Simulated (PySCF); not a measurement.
# How long does TPSSh take for Eu2OCl2?

Eu2OCl2 has 5 atoms, and is taken here as neutral and with spin multiplicity 1. A run at the TPSSh level (112 basis functions) finished in 9.6 s in PySCF, on 2 threads of an Arm Neoverse V1, building on an earlier run.

Neighbour distances: Eu–Eu 4.38 Å, Eu–Cl 2.73 Å, Eu–O 2.19 Å. Single points with forces, computed with PySCF 2.14.0. Settings: Eu lcecp-0-SVP with ECP53, O def2-SVP, Cl def2-SVP (112 functions); density fitting; 7 f electrons in the core, outside the multiplicity; started from an earlier run. Hardware for each run: 2 threads of an Arm Neoverse V1.

| Method | Energy (hartree) | HOMO–LUMO gap (eV) | Wall time |
| --- | --- | --- | --- |
| BLYP | −1054.20799 | 2.11 | 7.8 s |
| PBE | −1053.83885 | 2.28 | 8.3 s |
| TPSS | −1054.34567 | 2.57 | 10 s |
| TPSSh | −1054.31394 | 3.33 | 9.6 s |

No ratio to PBE is drawn for TPSS or TPSSh, because of a start from an earlier run.

The TPSSh run was launched with `OMP_NUM_THREADS=2 python run.py`.

Each time is the wall time of a single run on a host shared with other jobs, which makes it rough. The results hold for the settings shown, and need not be converged.
